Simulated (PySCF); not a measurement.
# What OLYP and PBE0 cost for C6H11B

C6H11B (SMILES B(C1CC1)C1CC1) has 18 atoms, and is taken here as neutral and with spin multiplicity 1. A TDDFT calculation at the PBE0/def2-SVPD level (228 basis functions) needed 60 s in PySCF, on 1 thread of an Intel Xeon Platinum 8259CL (Cascade Lake). Every run below took under five minutes.

Neighbour distances: C–C 1.48 to 1.52 Å, B–C 1.55 Å, C–H 1.08 to 1.09 Å, B–H 1.17 Å. TDDFT calculation with polarisability and fields on a grid, computed with PySCF 2.14.0 (with in-house routines). Settings: def2-SVPD (228 functions); density fitting. PBE0 (6 singlets and 2 triplets) took 60 s on 1 thread of an Intel Xeon Platinum 8259CL (Cascade Lake). Result: lowest singlet excitation 5.81 eV, HOMO–LUMO gap 7.26 eV.

Neighbour distances: C–C 1.48 to 1.52 Å, B–C 1.55 Å, C–H 1.08 to 1.09 Å, B–H 1.17 Å. TDDFT calculation with polarisability, run with PySCF 2.14.0 (with in-house routines). Settings: def2-SVPD (228 functions); density fitting. OLYP (3 singlets) took 33 s on 1 thread of an Arm Neoverse V2. Result: lowest singlet excitation 5.29 eV, HOMO–LUMO gap 5.12 eV.

Times are wall-clock times, each measured once on a host shared with other jobs, which makes it rough. Results belong to these settings; their convergence is not shown here.
